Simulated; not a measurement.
# RhB at 2 levels of theory: results, times and hardware

The system is a crystal of composition RhB. A relaxation of cell and atoms at the r²SCAN level (2 atoms, 6×6×6 k mesh) took 9.2 s, on 1 thread of an Arm Neoverse V2. Every run below took under ten seconds.

Starting cell: 2 atoms, space group F-43m, edges of 3.116 Å, angles of 60°, 10.70 Å³ per atom. Relaxations of cell and atoms, run with an electronic-structure code. Settings: a 6×6×6 k mesh; no spin polarisation.

| Method | Basis | Relaxed volume (Å³/atom) | Gap (eV) | Wall time | Hardware |
| --- | --- | --- | --- | --- | --- |
| PBE | PAW, 420 eV | 12.65 | 0.66 | 6.1 s | 1 thread, Arm Neoverse V1 |
| r²SCAN | PAW, 500 eV | 12.46 | 0.70 | 9.2 s | 1 thread, Arm Neoverse V2 |

No cost ratio is given, since the runs differ in hardware and settings.

The r²SCAN run was launched with `dft run input.yaml --threads 1 --pin off --max-ram 3072MiB --backend cpu --events-out ev --progress --plain --runs-dir out`.

Each time is the wall time of a single run on a shared host, where other jobs can slow it. The times of the program are those of a development build of December 2026. Gaps are read on the k mesh, which can miss the band edges. Results belong to these settings; their convergence is not shown here.
